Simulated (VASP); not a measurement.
# Cs2FeTlF6: results and run times by method

The system is a crystal of composition Cs2FeTlF6. A run at the r²SCAN+U level (10 atoms, 6×6×6 k mesh) needed 16 min in VASP, with 4 MPI ranks on an Intel Xeon Platinum 8488C (Sapphire Rapids).

Cell: 10 atoms, space group Fm-3m, edges of 6.636 Å, angles of 60°, 20.67 Å³ per atom. Single points with forces, stress, populations and fields on a grid, computed with VASP 6.6.1. Settings: a 6×6×6 k mesh; spin-polarised.

| Method | Basis | Gap (eV) | Pressure (GPa) | Largest force (eV/Å) | Net moment (μB) | Wall time | Hardware | Notes |
| --- | --- | --- | --- | --- | --- | --- | --- | --- |
| PBE+U | PAW (Cs_sv, F, Fe, Tl_d), 600 eV | 2.95 | −0.7 | 0.177 | 5.00 | 7.4 min | 1 MPI rank, Intel Xeon Platinum 8559C (Emerald Rapids) | U = 5.3 eV on Fe |
| r²SCAN+U | PAW (Cs_sv, F, Fe, Tl_d), 660 eV | 3.79 | −3.2 | 0.469 | 5.00 | 16 min | 4 MPI ranks, Intel Xeon Platinum 8488C (Sapphire Rapids) | U = 5.3 eV on Fe |

No ratio is drawn from the two times, since the runs differ in hardware and settings. The time of r²SCAN+U includes a first step with PBE, which took 6.4 min.

Each step of the r²SCAN+U run was launched with `mpirun -np 4 vasp_std > vasp.out`.

Times are wall-clock times, each measured once on a host shared with other jobs, which makes it rough. Gaps are read on the k mesh, which can miss the band edges. Results belong to these settings; their convergence is not shown here.
